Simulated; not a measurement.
# Timings for CH5BZn: BLYP, CCSD(T) and more

CH5BZn (SMILES C[BH][ZnH]) has 8 atoms, and is taken here as neutral and with spin multiplicity 1. A run at the CCSD(T)/def2-TZVPP level (196 basis functions) needed 65 s, on 2 threads of an Arm Neoverse V1.

Neighbour distances include: Zn–B 2.09 Å, B–C 1.56 Å, Zn–H 1.56 Å, C–H 1.09 to 1.11 Å. Single points, run with an electronic-structure code. Each run used 2 threads of an Arm Neoverse V1.

| Method | Basis | Energy (hartree) | Correlation energy (hartree) | HOMO–LUMO gap (eV) | Dipole (D) | Wall time | Notes |
| --- | --- | --- | --- | --- | --- | --- | --- |
| BLYP-D4 | def2-TZVPP (196 functions) | −1845.38552 | – | 2.74 | – | 2.3 s |  |
| revPBE-D4 | def2-TZVPP (196 functions) | −1845.20716 | – | 2.77 | – | 2.3 s |  |
| B97M-V | def2-TZVPP (196 functions) | −1844.99063 | – | 3.17 | – | 11 s |  |
| r²SCAN-D4 | def2-TZVPP (196 functions) | −1845.27113 | – | 3.22 | 1.35 | 5.5 s | also forces |
| HSE06-D4 | def2-TZVPP (196 functions) | −1844.98731 | – | 3.92 | – | 3.5 s |  |
| LC-ωPBE | def2-TZVPP (196 functions) | −1845.05652 | – | 9.51 | – | 2.7 s |  |
| PBE0-D4 | def2-TZVPP (196 functions) | −1844.99430 | – | 4.69 | – | 3.1 s |  |
| PBE-QIDH | def2-TZVPP (196 functions) | −1844.73198 | – | – | – | 6.0 s | 11 frozen orbitals |
| MP2 | def2-QZVPP (364 functions) | −1844.12838 | −0.84874 | – | – | 18 s | 11 frozen orbitals |
| RPA@PBE | def2-TZVPP (196 functions) | −1844.34787 | −1.16833 | – | – | 5.0 s | 11 frozen orbitals |
| CCSD(T) | def2-TZVPP (196 functions) | −1844.04258 | −0.80716 | – | – | 65 s | 11 frozen orbitals |

On like hardware and at like settings, PBE-QIDH/def2-TZVPP took about 2.6 times as long as BLYP-D4/def2-TZVPP, RPA@PBE/def2-TZVPP about 2.1 times and CCSD(T)/def2-TZVPP about 28 times. No ratio to BLYP-D4/def2-TZVPP is drawn for r²SCAN-D4/def2-TZVPP or MP2/def2-QZVPP, since the runs differ in settings.

The CCSD(T)/def2-TZVPP run was launched with `dft run in.yaml --threads 2 --pin off --events-out ev --progress --plain --max-ram 4352MiB`.

Times are wall-clock times, each measured once on a shared host, where other jobs can slow it. The times of the program are those of a development build of December 2026. Unless noted, its times include a search for a lower state from other starts. Results belong to these settings; their convergence is not shown here.
